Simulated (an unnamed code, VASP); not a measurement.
# What PBE and HSE06 cost for Rb

The system is a crystal of composition Rb. A run at the HSE06 level (1 atom, 4×4×4 k mesh) needed 10 s in the unnamed code, on 2 threads of an Arm Neoverse V1.

Cell: 1 atom, space group I4/mmm, edges of 4.992 Å, angles of 107.4°, 107.4° and 113.7°, 95.35 Å³ per atom. Single points with forces and stress, computed with the unnamed code. Settings: no spin polarisation.

| Method | Basis | k mesh | Gap (eV) | Pressure (GPa) | Wall time | Hardware | Notes |
| --- | --- | --- | --- | --- | --- | --- | --- |
| PBE | all-electron LAPW | 5×5×5 | none | −0.1 | 1.0 s | 1 thread, AMD EPYC 7R43 (Zen 3) |  |
| r²SCAN | PAW, 500 eV | 4×4×4 | none | 0.0 | 3.1 s | 2 threads, Arm Neoverse V1 | also DOS |
| HSE06 | PAW, 420 eV | 4×4×4 | none | 0.0 | 10 s | 2 threads, Arm Neoverse V1 | also DOS |
| PBE0 | PAW, 420 eV | 4×4×4 | none | 0.0 | 11 s | 2 threads, Arm Neoverse V1 | also DOS and fields on a grid |
| r²SCANh-D3(BJ) | norm-conserving potentials, 630 eV | 5×5×5 | none | −0.1 | 56 s | 1 thread, Intel Xeon 6975P-C (Granite Rapids) |  |

No ratio to PBE is drawn for the higher levels, since the runs differ in hardware and settings.

The starting cell is the same as above. Relaxations of cell and atoms, run with VASP 6.6.1. Settings: no spin polarisation.

| Method | Basis | k mesh | Relaxed volume (Å³/atom) | Gap (eV) | Hardware |
| --- | --- | --- | --- | --- | --- |
| PBEsol | PAW (Rb_sv), 500 eV | 14×14×14 | 86.18 | none | 1 MPI rank, AMD EPYC (Zen 5) |
| r²SCAN | PAW (Rb_sv), 600 eV | 10×10×10 | 94.91 | none | 1 MPI rank, Intel Xeon 6975P-C (Granite Rapids) |

The starting cell is the same as at the start above. Relaxations of cell and atoms, run with the unnamed code. Settings: no spin polarisation.

| Method | Basis | k mesh | Relaxed volume (Å³/atom) | Gap (eV) | Wall time | Hardware |
| --- | --- | --- | --- | --- | --- | --- |
| PBE | PAW, 420 eV | 10×10×10 | 91.03 | none | 6.4 s | 4 threads, Arm Neoverse V1 |
| r²SCANh | PAW (another set), 420 eV | 4×4×4 | 97.66 | none | 67 s | 1 thread, Intel Xeon 6975P-C (Granite Rapids) |

No cost ratio is given, since the runs differ in hardware and settings.

The HSE06 run was launched with `dft run input.yaml --threads 2 --pin off --max-ram 5632MiB --backend cpu --events-out ev --progress --plain --runs-dir out`.

Each time is the wall time of a single run on a shared host, where other jobs can slow it. The times of the unnamed code are those of a development build of December 2026. Results belong to these settings; their convergence is not shown here.
